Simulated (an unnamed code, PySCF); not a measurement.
# The cost of calculations on C3HBr2NS

C3HBr2NS (SMILES Brc1cnc(Br)s1) has 8 atoms, and is taken here as neutral and with spin multiplicity 1. A run at the CCSD(T)/def2-SVP level (143 basis functions) finished in 58 s in the unnamed code, on 2 threads of an Arm Neoverse V2.

Neighbour distances include: C–Br 1.88 Å, C–S 1.75 Å, C–N 1.29 to 1.37 Å, C–C 1.37 Å. Single points, computed with the unnamed code. Hardware for each run: 2 threads of an Arm Neoverse V2.

| Method | Basis | Energy (hartree) | Correlation energy (hartree) | Wall time | Notes |
| --- | --- | --- | --- | --- | --- |
| MP2 | def2-TZVPP (276 functions) | −5712.42380 | −1.39219 | 15 s | 27 frozen orbitals |
| CCSD(T) | def2-SVP (143 functions) | −5711.26687 | −1.20269 | 58 s | 27 frozen orbitals |

No ratio is drawn from the two times, since the runs differ in settings.

Another geometry was used too. Neighbour distances include: C–Br 1.86 to 1.87 Å, C–S 1.74 to 1.75 Å, C–N 1.28 to 1.35 Å, C–C 1.36 Å. Single point, run with PySCF 2.14.0 (with in-house routines). Settings: def2-SVP (143 functions); density fitting; continuum solvent, acetonitrile. PBE0 result: energy −5714.35765 hartree, HOMO–LUMO gap 5.68 eV, dipole 1.50 D.

Neighbour distances include: C–Br 1.86 to 1.87 Å, C–S 1.74 to 1.75 Å, C–N 1.28 to 1.35 Å, C–C 1.36 Å. Single point, computed with the unnamed code. Settings: def2-SVP (143 functions); no search from other starts. r²SCAN-D4 took 4.2 s on 2 threads of an Arm Neoverse V2. Result: energy −5715.14998 hartree, HOMO–LUMO gap 4.09 eV.

The CCSD(T)/def2-SVP run was launched with `dft run input.yaml --threads 2 --pin off --max-ram 5220MiB --events-out events.jsonl --progress --plain --runs-dir runs`.

Times are wall-clock times, each measured once on a shared host, where other jobs can slow it. The unnamed code was a development build of December 2026, and later builds may differ in speed. Unless noted, its times include a search for a lower state from other starts. The results hold for the settings shown, and need not be converged.
